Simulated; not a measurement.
# Pd2Au2: results and run times by method

Pd2Au2 has 4 atoms, and is taken here as neutral and with spin multiplicity 3, which need not be its ground state. A run at the RPA@PBE/def2-TZVP level (160 basis functions) finished in 12 s, on 4 threads of an Arm Neoverse V2, building on an earlier run. Every run below took under a minute.

Neighbour distances: Pd–Au 2.65 Å, Pd–Pd 2.57 Å. Single points, computed with an electronic-structure code. Settings: def2-TZVP (160 functions); unrestricted; no search from other starts; core potential; started from an earlier run. Each one ran with 4 threads of an Arm Neoverse V2.

| Method | Energy (hartree) | Correlation energy (hartree) | Wall time | Notes |
| --- | --- | --- | --- | --- |
| LDA | −526.54933 | – | 3.7 s |  |
| PBE-D4 | −527.49757 | – | 7.0 s |  |
| r²SCAN-D4 | −527.56268 | – | 37 s |  |
| HF | −523.72707 | – | 7.5 s |  |
| PBE0-D4 | −527.31837 | – | 11 s |  |
| r²SCANh-D4 | −527.46590 | – | 50 s |  |
| B2PLYP | −526.65682 | – | 14 s | no frozen orbitals |
| MP2 | −525.54008 | −1.81301 | 9.0 s | no frozen orbitals |
| RPA@PBE | −525.97555 | −2.43353 | 12 s | no frozen orbitals |

No ratio to PBE-D4 is drawn for the higher levels, because of a start from an earlier run.

The RPA@PBE run was launched with `dft run in.yaml --threads 4 --pin off --events-out ev --progress --plain --max-ram 3916MiB`.

Each time is the wall time of a single run on a host shared with other jobs, which makes it rough. The times of the program are those of a development build of December 2026. The results hold for the settings shown, and need not be converged.
